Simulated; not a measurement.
# The cost of calculations on Ti2S6

Ti2S6 has 8 atoms, and is taken here as neutral and with spin multiplicity 5, which need not be its ground state. A run at the MP2/def2-TZVP level (312 basis functions) took 2.1 min, on 4 threads of an Arm Neoverse V2, building on an earlier run. Every run below took under five minutes.

Neighbour distances: Ti–Ti 2.76 Å, Ti–S 2.31 to 2.48 Å, S–S 2.11 Å. Single points, computed with an electronic-structure code. Settings: unrestricted; no search from other starts. Hardware for each run: 4 threads of an Arm Neoverse V2.
- PBE-D4 (def2-TZVP, 312 functions; started from an earlier run): 64 s; energy −4086.96811 hartree
- r²SCAN-D4 (def2-TZVP, 312 functions; started from an earlier run): 2.8 min; energy −4088.18461 hartree
- HF (STO-3G, 90 functions): 10 s; energy −4039.03566 hartree
- BHLYP-D4 (def2-TZVP, 312 functions; started from an earlier run): 94 s; energy −4088.30011 hartree
- PBE0-D4 (def2-TZVP, 312 functions; started from an earlier run): 4.1 min; energy −4087.15916 hartree
- MP2 (def2-TZVP, 312 functions; 40 frozen orbitals; started from an earlier run): 2.1 min; energy −4083.95150 hartree, correlation energy −1.61604 hartree

No ratio to PBE-D4/def2-TZVP is drawn for the higher levels, because of a start from an earlier run.

The MP2/def2-TZVP run was launched with `dft run in.yaml --threads 4 --pin off --events-out ev --progress --plain --max-ram 6963MiB`.

Times are wall-clock times, each measured once on a shared host, where other jobs can slow it. The times of the program are those of a development build of December 2026. The results hold for the settings shown, and need not be converged.
